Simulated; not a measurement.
# C2HGaN: results and run times by method

C2HGaN has 5 atoms, and is taken here with a charge of +1 and with spin multiplicity 3, which need not be its ground state. A run at the r²SCAN-D4/def2-SVP level (79 basis functions) needed 1.8 s, on 1 thread of an AMD EPYC 9R45 (Zen 5).

Neighbour distances: C–N 1.26 Å, C–C 1.26 Å, N–H 1.02 Å. No bond of normal length joins C2HN and Ga, which come within 2.42 Å. Single points, run with an electronic-structure code. Settings: unrestricted. Each run used 1 thread of an AMD EPYC 9R45 (Zen 5).

| Method | Basis | Energy (hartree) | Wall time | Notes |
| --- | --- | --- | --- | --- |
| r²SCAN-D4 | def2-SVP (79 functions) | −2055.53296 | 1.8 s | no search from other starts |
| HF | STO-3G (34 functions) | −2029.72968 | 2.6 s |  |

No ratio is drawn from the two times, since the runs differ in settings. ⟨S²⟩ of the unrestricted determinant reaches 3.64, against 2.00 for a pure spin state.

The r²SCAN-D4/def2-SVP run was launched with `dft run input.yaml --threads 1 --pin off --max-ram 2610MiB --events-out events.jsonl --progress --plain --runs-dir runs`.

Each time is the wall time of a single run on a host shared with other jobs, which makes it rough. The times of the program are those of a development build of December 2026. Unless noted, its times include a search for a lower state from other starts. Results belong to these settings; their convergence is not shown here.
